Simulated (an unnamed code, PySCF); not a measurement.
# How long does CCSD(T) take for C3H6BCl?

C3H6BCl (SMILES C=CCBCl) has 11 atoms, and is taken here as neutral and with spin multiplicity 1. A run at the CCSD(T)/cc-pVDZ level (104 basis functions) finished in 15 s in the unnamed code, on 1 thread of an Arm Neoverse V1.

Neighbour distances include: B–Cl 1.75 Å, C–C 1.33 to 1.50 Å, B–C 1.56 Å, C–H 1.08 to 1.10 Å. Single points, run with the unnamed code. Settings: cc-pVDZ (104 functions). Each one ran with 1 thread of an Arm Neoverse V1.

| Method | Energy (hartree) | Correlation energy (hartree) | HOMO–LUMO gap (eV) | Wall time | Notes |
| --- | --- | --- | --- | --- | --- |
| HF | −601.31271 | – | 12.42 | 1.3 s |  |
| CCSD(T) | −602.01610 | −0.70340 | – | 15 s | 9 frozen orbitals |

At the same numerical settings on the same kind of machine, CCSD(T) took about 12 times as long as HF.

Another geometry was used too. Neighbour distances include: B–Cl 1.69 Å, C–C 1.32 to 1.50 Å, B–C 1.58 Å, C–H 1.08 to 1.10 Å. NMR calculation with field gradients and fields on a grid, computed with PySCF 2.14.0 (with in-house routines). Settings: pcSseg-1 (122 functions); density fitting; PBE0. Result: mean C shielding 84.0 ppm, mean H shielding 26.93 ppm, HOMO–LUMO gap 6.08 eV.

The CCSD(T)/cc-pVDZ run was launched with `dft run job.yaml --threads 1 --pin off --max-ram 2610MiB --events-out events.jsonl --progress --plain --runs-dir runs`.

Times are wall-clock times, each measured once on a shared host, where other jobs can slow it. The times of the unnamed code are those of a development build of December 2026. Unless noted, its times include a search for a lower state from other starts. Results belong to these settings; their convergence is not shown here.
